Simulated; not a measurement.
# What PBE and r²SCAN cost for TiNbSbO6

The system is a periodic cell of composition TiNbSbO6. A run at the r²SCAN level (18 atoms, 5×4×3 k mesh) needed 2.4 min, on 1 thread of an Arm Neoverse V1. Every run below took under five minutes.

Cell: 18 atoms, space group P-1, edges of 4.917, 5.614 and 8.734 Å, angles of 91.7°, 106.3° and 90.6°, 12.85 Å³ per atom. Single points with forces, stress, populations and field gradients, run with an electronic-structure code. Settings: a 5×4×3 k mesh; no spin polarisation. Hardware for each run: 1 thread of an Arm Neoverse V1.

| Method | Basis | Gap (eV) | Pressure (GPa) | Largest force (eV/Å) | Wall time |
| --- | --- | --- | --- | --- | --- |
| PBE | PAW, 420 eV | 2.33 | −2.1 | 0.597 | 73 s |
| r²SCAN | PAW, 500 eV | 2.61 | −7.0 | 0.804 | 2.4 min |

No ratio is drawn from the two times, since the runs differ in settings. The forces show that the atoms are well away from equilibrium.

The r²SCAN run was launched with `dft run input.yaml --threads 1 --pin off --max-ram 2560MiB --backend cpu --events-out ev --progress --plain --runs-dir out`.

Times are wall-clock times, each measured once on a host shared with other jobs, which makes it rough. The program was a development build of December 2026, and later builds may differ in speed. Gaps are read on the k mesh, which can miss the band edges. The results hold for the settings shown, and need not be converged.
